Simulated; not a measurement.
# What HF and r²SCAN cost for CH2AlFSn

CH2AlFSn has 6 atoms, and is taken here as neutral and with spin multiplicity 1. A run at the r²SCAN-D4/def2-SVP level (82 basis functions) needed 0.76 s, on 2 threads of an Intel Xeon 6975P-C (Granite Rapids).

Neighbour distances include: Sn–C 2.28 Å, Al–F 1.66 Å, Al–C 1.89 Å, Sn–H 1.85 Å. Single points, run with an electronic-structure code. Each one ran with 2 threads of an Intel Xeon 6975P-C (Granite Rapids).
- r²SCAN-D4 (def2-SVP, 82 functions; no search from other starts; core potential): 0.76 s; energy −595.64703 hartree, HOMO–LUMO gap 2.44 eV
- HF (STO-3G, 48 functions): 0.32 s; energy −6338.75672 hartree

No ratio is drawn from the two times, since the runs differ in settings.

The r²SCAN-D4/def2-SVP run was launched with `dft run input.yaml --threads 2 --pin off --max-ram 4350MiB --events-out events.jsonl --progress --plain --runs-dir runs`.

Each time is the wall time of a single run on a host shared with other jobs, which makes it rough. The program was a development build of December 2026, and later builds may differ in speed. Unless noted, its times include a search for a lower state from other starts. Results belong to these settings; their convergence is not shown here.
